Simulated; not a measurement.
C5H6N2Si: results and run times by method

C5H6N2Si (SMILES C#Cn1ccc([SiH3])n1) has 14 atoms, and is taken here as neutral and with spin multiplicity 1. A run at the r²SCAN-D4/def2-SVP level (146 basis functions) needed 5.4 s, on 2 threads of an Intel Xeon at 2.5 GHz (Skylake/Cascade Lake). Every run below took under ten seconds.

Neighbour distances include: Si–C 1.88 Å, N–N 1.34 Å, C–N 1.32 to 1.36 Å, C–C 1.20 to 1.42 Å. Single points, run with an electronic-structure code. Each run used 2 threads of an Intel Xeon at 2.5 GHz (Skylake/Cascade Lake).

Method     Basis                     Energy (hartree)  HOMO–LUMO gap (eV)  Wall time  Notes
r²SCAN-D4  def2-SVP (146 functions)  −592.50446        4.83                5.4 s      no search from other starts
HF         STO-3G (50 functions)     −583.47346        –                   0.91 s

No cost ratio is given, since the runs differ in settings.

The r²SCAN-D4/def2-SVP run was launched with:
    dft run input.yaml --threads 2 --pin off --max-ram 5220MiB --events-out events.jsonl --progress --plain --runs-dir runs

Each time is the wall time of a single run on a shared host, where other jobs can slow it. The times of the program are those of a development build of December 2026. Unless noted, its times include a search for a lower state from other starts. Results belong to these settings; their convergence is not shown here.
